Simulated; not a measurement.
# How long does CCSD(T) take for C2H6GeS?

C2H6GeS (SMILES S[CH]1[CH2][GeH2]1) has 10 atoms, and is taken here as neutral and with spin multiplicity 1. A run at the CCSD(T)/def2-TZVPP level (236 basis functions) took 2.5 min, on 4 threads of an Arm Neoverse V1. Every run below took under five minutes.

Neighbour distances include: Ge–C 1.94 to 1.95 Å, C–S 1.78 Å, C–C 1.53 Å, Ge–H 1.52 Å. Single points, run with an electronic-structure code. Each one ran with 4 threads of an Arm Neoverse V1.

| Method | Basis | Energy (hartree) | Correlation energy (hartree) | HOMO–LUMO gap (eV) | Dipole (D) | Wall time | Notes |
| --- | --- | --- | --- | --- | --- | --- | --- |
| PBE-D4 | def2-TZVPP (236 functions) | −2554.41429 | – | 4.20 | 1.41 | 2.7 s | also forces |
| r²SCAN-D4 | def2-TZVPP (236 functions) | −2554.92041 | – | 4.63 | 1.48 | 5.5 s | also forces |
| PBE0-D4 | def2-TZVPP (236 functions) | −2554.51289 | – | 6.11 | – | 3.4 s |  |
| ωB97M-V | def2-TZVPP (236 functions) | −2554.81675 | – | 10.01 | 1.59 | 13 s | also forces |
| ωB97X-V | def2-TZVPP (236 functions) | −2554.73120 | – | 10.34 | – | 9.0 s |  |
| B2PLYP | def2-TZVPP (236 functions) | −2554.42914 | – | – | – | 6.5 s | 16 frozen orbitals |
| MP2 | def2-QZVPP (453 functions) | −2553.24311 | −1.08429 | – | – | 26 s | 16 frozen orbitals |
| CCSD(T) | def2-TZVPP (236 functions) | −2552.95840 | −0.85659 | – | – | 2.5 min | 16 frozen orbitals |

At the same numerical settings on the same kind of machine, r²SCAN-D4/def2-TZVPP took about 2.1 times as long as PBE-D4/def2-TZVPP, and ωB97M-V/def2-TZVPP about 4.9 times. No ratio to PBE-D4/def2-TZVPP is drawn for the other higher levels, since the runs differ in settings.

The CCSD(T)/def2-TZVPP run was launched with `dft run in.yaml --threads 4 --pin off --events-out ev --progress --plain --max-ram 10444MiB`.

Each time is the wall time of a single run on a host shared with other jobs, which makes it rough. The times of the program are those of a development build of December 2026. Unless noted, its times include a search for a lower state from other starts. Results belong to these settings; their convergence is not shown here.
